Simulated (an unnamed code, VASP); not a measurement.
# What PBE and B3LYP cost for Sb

The system is a crystal of composition Sb. A relaxation of cell and atoms at the B3LYP level (2 atoms, 5×3×3 k mesh) took 76 s in the unnamed code, on one NVIDIA H100 GPU and 2 threads of an AMD EPYC 7R13 (Zen 3).

Starting cell: 2 atoms, space group P2_1/m, edges of 3.122, 4.348 and 4.406 Å, angles of 90°, 90.5° and 90°, 29.90 Å³ per atom. Relaxations of cell and atoms, computed with the unnamed code. Settings: no spin polarisation.

| Method | Basis | k mesh | Relaxed volume (Å³/atom) | Gap (eV) | Wall time | Hardware | Notes |
| --- | --- | --- | --- | --- | --- | --- | --- |
| PBE | PAW, 420 eV | 9×6×6 | 30.06 | none | 34 s | 2 threads, Arm Neoverse V2 |  |
| r²SCAN | PAW, 500 eV | 14×10×10 | 29.39 | none | 4.4 min | 2 threads, Intel Xeon Platinum 8259CL (Cascade Lake) | also fields on a grid |
| HF | PAW, 420 eV | 5×3×3 | 45.58 | none | 18 min | 2 threads, Intel Xeon Platinum 8375C (Ice Lake) | also fields on a grid |
| B3LYP | PAW, 420 eV | 5×3×3 | 33.40 | none | 76 s | 1 × NVIDIA H100 + 2 threads, AMD EPYC 7R13 (Zen 3) | also fields on a grid |
| HSE06 | PAW, 420 eV | 5×3×3 | 30.48 | none | 1.7 min | 1 × NVIDIA H100 + 2 threads, AMD EPYC 7R13 (Zen 3) |  |
| PBE0 | PAW, 420 eV | 5×3×3 | 30.51 | none | 83 s | 1 × NVIDIA H100 + 2 threads, AMD EPYC 7R13 (Zen 3) | also fields on a grid |

No ratio to PBE is drawn for the higher levels, since the runs differ in hardware and settings.

The cell is the same as at the start above. Single points with forces and stress, computed with VASP 6.6.1. Settings: a 6×4×4 k mesh; no spin polarisation.

| Method | Basis | Gap (eV) | Pressure (GPa) | Largest force (eV/Å) |
| --- | --- | --- | --- | --- |
| PBEsol | PAW (Sb), 520 eV | none | −1.8 | 0.065 |
| r²SCAN | PAW (Sb), 550 eV | none | −0.3 | 0.052 |
| HSE06 | PAW (Sb), 520 eV | none | −2.3 | 0.068 |

Each step of the HSE06 (VASP) run was launched with `mpirun -np 1 vasp_std > vasp.out`.

Each time is the wall time of a single run on a shared host, where other jobs can slow it. Other jobs may have used the GPU too. The unnamed code was a development build of December 2026, and later builds may differ in speed. The 5×3×3 mesh is coarse, and a denser one would cost more. The results hold for the settings shown, and need not be converged.
